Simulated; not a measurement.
# How long does CCSD(T) take for CH6N2SeSi?

CH6N2SeSi (SMILES NC1N[SiH2][Se]1) has 11 atoms, and is taken here as neutral and with spin multiplicity 1. A run at the CCSD(T)/def2-TZVPP level (267 basis functions) needed 2.8 min, on 4 threads of an Intel Xeon Platinum 8488C (Sapphire Rapids). Every run below took under five minutes.

Neighbour distances include: Si–Se 2.25 Å, C–Se 2.09 Å, Si–N 1.72 Å, C–N 1.40 to 1.43 Å. Single points, run with an electronic-structure code. Each run used 4 threads of an Intel Xeon Platinum 8488C (Sapphire Rapids).

| Method | Basis | Energy (hartree) | Correlation energy (hartree) | HOMO–LUMO gap (eV) | Dipole (D) | Wall time | Notes |
| --- | --- | --- | --- | --- | --- | --- | --- |
| PBE-D4 | def2-TZVPP (267 functions) | −2841.68818 | – | 3.92 | 2.15 | 2.3 s | also forces |
| r²SCAN-D4 | def2-TZVPP (267 functions) | −2842.25282 | – | 4.40 | 2.21 | 3.8 s | also forces |
| B3LYP-D4 | def2-TZVPP (267 functions) | −2842.44476 | – | 5.47 | 1.98 | 4.6 s | also forces |
| PBE0-D4 | def2-TZVPP (267 functions) | −2841.80226 | – | 5.95 | – | 2.9 s |  |
| ωB97X-V | def2-TZVPP (267 functions) | −2842.05749 | – | 10.29 | – | 7.0 s |  |
| B2PLYP | def2-TZVPP (267 functions) | −2841.74770 | – | – | – | 5.5 s | 17 frozen orbitals |
| MP2 | def2-QZVPP (510 functions) | −2840.53436 | −1.33536 | – | – | 27 s | 17 frozen orbitals |
| CCSD(T) | def2-TZVPP (267 functions) | −2840.19122 | −1.05562 | – | – | 2.8 min | 17 frozen orbitals |

At the same numerical settings on the same kind of machine, r²SCAN-D4/def2-TZVPP took about 1.7 times as long as PBE-D4/def2-TZVPP, and B3LYP-D4/def2-TZVPP about 2.0 times. No ratio to PBE-D4/def2-TZVPP is drawn for the other higher levels, since the runs differ in settings.

The CCSD(T)/def2-TZVPP run was launched with `dft run in.yaml --threads 4 --pin off --events-out ev --progress --plain --max-ram 10444MiB`.

Times are wall-clock times, each measured once on a shared host, where other jobs can slow it. The times of the program are those of a development build of December 2026. Unless noted, its times include a search for a lower state from other starts. The results hold for the settings shown, and need not be converged.
